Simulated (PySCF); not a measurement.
# What PBE0 and B3LYP cost for C3HBrF2N3

C3HBrF2N3 (SMILES FC(F)c1n[n-]c(Br)n1) has 10 atoms, and is taken here with a charge of −1 and with spin multiplicity 1. An NMR calculation at the B3LYP/pcSseg-1 level (182 basis functions) took 19 s in PySCF, on 1 thread of an Arm Neoverse V2. Every run below took under a minute.

Neighbour distances include: C–Br 1.88 Å, C–F 1.37 Å, N–N 1.34 Å, C–N 1.32 to 1.35 Å. NMR calculation, run with PySCF 2.14.0 (with in-house routines). Settings: pcSseg-1 (182 functions); density fitting. B3LYP took 19 s on 1 thread of an Arm Neoverse V2. Result: mean C shielding 35.1 ppm, mean H shielding 25.00 ppm, HOMO–LUMO gap 6.70 eV.

Another geometry was used too. Neighbour distances include: C–Br 1.88 Å, C–F 1.37 Å, N–N 1.34 Å, C–N 1.32 to 1.34 Å. NMR calculation with field gradients and fields on a grid, computed with PySCF 2.14.0 (with in-house routines). Settings: pcSseg-1 (182 functions); density fitting. PBE0 took 47 s on 1 thread of an Arm Neoverse N1. Result: mean C shielding 41.0 ppm, mean H shielding 24.97 ppm, HOMO–LUMO gap 7.27 eV.

Each time is the wall time of a single run on a shared host, where other jobs can slow it. The results hold for the settings shown, and need not be converged.
